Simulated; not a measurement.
# Timings for CH3BCl: PBE, CCSD(T) and more

CH3BCl has 6 atoms, and is taken here with a charge of +1 and with spin multiplicity 1. A run at the CCSD(T)/def2-TZVPP level (146 basis functions) needed 11 s, on 2 threads of an Arm Neoverse V1.

Neighbour distances include: C–Cl 1.93 Å, B–Cl 1.81 Å, B–C 1.50 Å, C–H 1.09 Å. Single points, run with an electronic-structure code. Settings: def2-TZVPP (146 functions). Hardware for each run: 2 threads of an Arm Neoverse V1.

| Method | Energy (hartree) | Correlation energy (hartree) | HOMO–LUMO gap (eV) | Wall time | Notes |
| --- | --- | --- | --- | --- | --- |
| PBE-D4 | −524.36936 | – | – | 1.1 s |  |
| r²SCAN-D4 | −524.57935 | – | – | 2.4 s |  |
| B3LYP-D4 | −524.67723 | – | – | 1.6 s |  |
| PBE0-D4 | −524.41657 | – | 8.29 | 1.4 s |  |
| ωB97M-V | −524.59366 | – | – | 4.9 s |  |
| CCSD(T) | −524.00431 | −0.48886 | – | 11 s | 7 frozen orbitals |

On like hardware and at like settings, r²SCAN-D4 took about 2.1 times as long as PBE-D4, ωB97M-V about 4.2 times and CCSD(T) about 9.1 times.

The CCSD(T) run was launched with `dft run in.yaml --threads 2 --pin off --events-out ev --progress --plain --max-ram 4352MiB`.

Each time is the wall time of a single run on a host shared with other jobs, which makes it rough. The times of the program are those of a development build of December 2026. Unless noted, its times include a search for a lower state from other starts. Results belong to these settings; their convergence is not shown here.
